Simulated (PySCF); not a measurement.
CH3GaSe at 2 levels of theory: results, times and hardware

The system is CH3GaSe in a periodic box. A run at the G₀W₀@PBE0 level (6 atoms, 1×1×1 k mesh) took 99 s in PySCF, on 2 threads of an Intel Xeon at 2.7 GHz, building on an earlier run. Every run below took under five minutes.

Cell: 6 atoms, edges of 11.000, 13.000 and 13.000 Å, angles of 90°. Single points, computed with PySCF 2.14.0. Settings: Gaussian basis pob-tzvp-rev2 (all-electron); a 1×1×1 k mesh; no spin polarisation; integrals read from an earlier run. Hardware for each run: 2 threads of an Intel Xeon at 2.7 GHz.

Method     Gap (eV)  Correlation energy (eV/atom)  Wall time  Notes
RPA@PBE    –         −4.654                        1.7 min    19 frozen bands; time includes a second solve with a finite-size correction
G₀W₀@PBE0  9.27      –                             99 s       19 frozen bands

No ratio is drawn from the two times, because of a start from an earlier run. The 9.27 eV of G₀W₀@PBE0 is a quasiparticle gap; its starting point has 5.54 eV.

The G₀W₀@PBE0 run was launched with:
    OMP_NUM_THREADS=2 python -u run.py > log

Each time is the wall time of a single run on a shared host, where other jobs can slow it. Gaps lie between the cell's highest filled and lowest empty level on the k mesh. The results hold for the settings shown, and need not be converged.
